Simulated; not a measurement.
# C3H6BBrO2 at 3 levels of theory: results, times and hardware

C3H6BBrO2 (SMILES C=C(Br)CB(O)O) has 13 atoms, and is taken here as neutral and with spin multiplicity 1. A run at the CCSD(T)/def2-SVP level (146 basis functions) took 46 s, on 4 threads of an Arm Neoverse V1. Every run below took under a minute.

Neighbour distances include: C–Br 1.94 Å, B–O 1.36 Å, C–C 1.33 to 1.50 Å, B–C 1.60 Å. Single points, computed with an electronic-structure code. Hardware for each run: 4 threads of an Arm Neoverse V1.
- MP2 (def2-TZVPP, 318 functions; 15 frozen orbitals): 14 s; energy −2865.49305 hartree, correlation energy −1.34544 hartree
- CCSD(T) (def2-SVP, 146 functions; 15 frozen orbitals): 46 s; energy −2864.65875 hartree, correlation energy −1.16705 hartree

No ratio is drawn from the two times, since the runs differ in settings.

Another geometry was used too. Neighbour distances include: C–Br 1.93 Å, B–O 1.35 Å, C–C 1.32 to 1.49 Å, B–C 1.62 Å. Single point, run with an electronic-structure code. Settings: def2-SVP (146 functions); no search from other starts. r²SCAN-D4 took 2.1 s on 4 threads of an Arm Neoverse V1. Result: energy −2866.78716 hartree.

The CCSD(T)/def2-SVP run was launched with `dft run input.yaml --threads 4 --pin off --max-ram 7830MiB --events-out events.jsonl --progress --plain --runs-dir runs`.

Times are wall-clock times, each measured once on a host shared with other jobs, which makes it rough. The program was a development build of December 2026, and later builds may differ in speed. Unless noted, its times include a search for a lower state from other starts. The results hold for the settings shown, and need not be converged.
